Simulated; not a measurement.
# How long does CCSD(T) take for C6H3FO2S?

C6H3FO2S (SMILES O=C1C=CC(=O)C(S)=C1F) has 13 atoms, and is taken here as neutral and with spin multiplicity 1. A run at the CCSD(T)/def2-SVP level (159 basis functions) took 3.7 min, on 2 threads of an Intel Xeon at 2.5 GHz (Skylake/Cascade Lake). Every run below took under five minutes.

Neighbour distances include: C–S 1.74 Å, C–F 1.32 Å, C–O 1.21 Å, C–C 1.34 to 1.49 Å. Single points, run with an electronic-structure code. Each run used 2 threads of an Intel Xeon at 2.5 GHz (Skylake/Cascade Lake).
- MP2 (def2-TZVPP, 363 functions; 14 frozen orbitals): 78 s; energy −877.59370 hartree, correlation energy −1.78654 hartree
- CCSD(T) (def2-SVP, 159 functions; 14 frozen orbitals): 3.7 min; energy −876.62925 hartree, correlation energy −1.52613 hartree

No ratio is drawn from the two times, since the runs differ in settings.

Another geometry was used too. Neighbour distances include: C–S 1.74 Å, C–F 1.35 Å, C–O 1.21 Å, C–C 1.33 to 1.48 Å. Single point, computed with an electronic-structure code. Settings: def2-SVP (159 functions); no search from other starts. r²SCAN-D4 took 8.1 s on 2 threads of an Intel Xeon at 2.5 GHz (Skylake/Cascade Lake). Result: energy −878.13465 hartree, HOMO–LUMO gap 1.82 eV.

The CCSD(T)/def2-SVP run was launched with `dft run input.yaml --threads 2 --pin off --max-ram 5220MiB --events-out events.jsonl --progress --plain --runs-dir runs`.

Each time is the wall time of a single run on a shared host, where other jobs can slow it. The program was a development build of December 2026, and later builds may differ in speed. Unless noted, its times include a search for a lower state from other starts. The results hold for the settings shown, and need not be converged.
